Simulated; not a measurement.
The cost of calculations on Sn12H18O20

Sn12H18O20 has 50 atoms, and is taken here with a charge of +3 and with spin multiplicity 2. A run at the B3LYP-D4/def2-SVP level (682 basis functions) needed 30 s, on one NVIDIA H100 GPU and 4 threads of an AMD EPYC 7R13 (Zen 3), building on an earlier run. Every run below took under a minute.

Neighbour distances: Sn–Sn 3.26 to 3.38 Å, Sn–O 2.06 to 2.14 Å, Sn–H 1.69 to 1.70 Å, O–H 0.97 Å. Single points, run with an electronic-structure code. Settings: def2-SVP (682 functions); unrestricted; no search from other starts; density fitting; core potential. Each run used one NVIDIA H100 GPU and 4 threads of an AMD EPYC 7R13 (Zen 3).

Method    Energy (hartree)  Wall time  Notes
PBE-D4    −4084.09287       19 s       started from an earlier run
B3LYP-D4  −4086.52483       30 s       started from an earlier run
PBE0-D4   −4084.12749       35 s

No ratio to PBE-D4 is drawn for B3LYP-D4 or PBE0-D4, because of different settings or a start from an earlier run.

The B3LYP-D4 run was launched with:
    dft run in.yaml --threads 4 --pin off --events-out ev --progress --plain --max-ram 46080MiB --backend cuda --devices 0, --max-vram 37GiB

Each time is the wall time of a single run on a host shared with other jobs, which makes it rough. Other jobs may have used the GPU too. The program was a development build of December 2026, and later builds may differ in speed. The results hold for the settings shown, and need not be converged.
